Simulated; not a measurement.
# The cost of calculations on As3P3

As3P3 has 6 atoms, and is taken here as neutral and with spin multiplicity 3, which need not be its ground state. A run at the MP2/def2-TZVP level (255 basis functions) took 20 s, on 4 threads of an AMD EPYC 7B13 (Zen 3), building on an earlier run.

Neighbour distances: As–As 2.42 Å, As–P 2.28 to 2.41 Å, P–P 2.14 Å. Single points, computed with an electronic-structure code. Settings: unrestricted; no search from other starts. Each one ran with 4 threads of an AMD EPYC 7B13 (Zen 3).
- PBE-D4 (def2-TZVP, 255 functions; started from an earlier run): 6.5 s; energy −7730.35935 hartree
- B97M-V (def2-TZVP, 255 functions; started from an earlier run): 24 s; energy −7730.28152 hartree
- r²SCAN-D4 (def2-TZVP, 255 functions; started from an earlier run): 16 s; energy −7731.69854 hartree
- HF (STO-3G, 81 functions): 1.8 s; energy −7638.67445 hartree
- PBE0-D4 (def2-TZVP, 255 functions; started from an earlier run): 17 s; energy −7730.61298 hartree
- MP2 (def2-TZVP, 255 functions; 42 frozen orbitals; started from an earlier run): 20 s; energy −7726.07213 hartree, correlation energy −1.17931 hartree

No ratio to PBE-D4/def2-TZVP is drawn for the higher levels, because of a start from an earlier run. ⟨S²⟩ of the unrestricted determinant reaches 2.19, against 2.00 for a pure spin state.

The MP2/def2-TZVP run was launched with `dft run in.yaml --threads 4 --pin off --events-out ev --progress --plain --max-ram 4787MiB`.

Times are wall-clock times, each measured once on a shared host, where other jobs can slow it. The program was a development build of December 2026, and later builds may differ in speed. The results hold for the settings shown, and need not be converged.
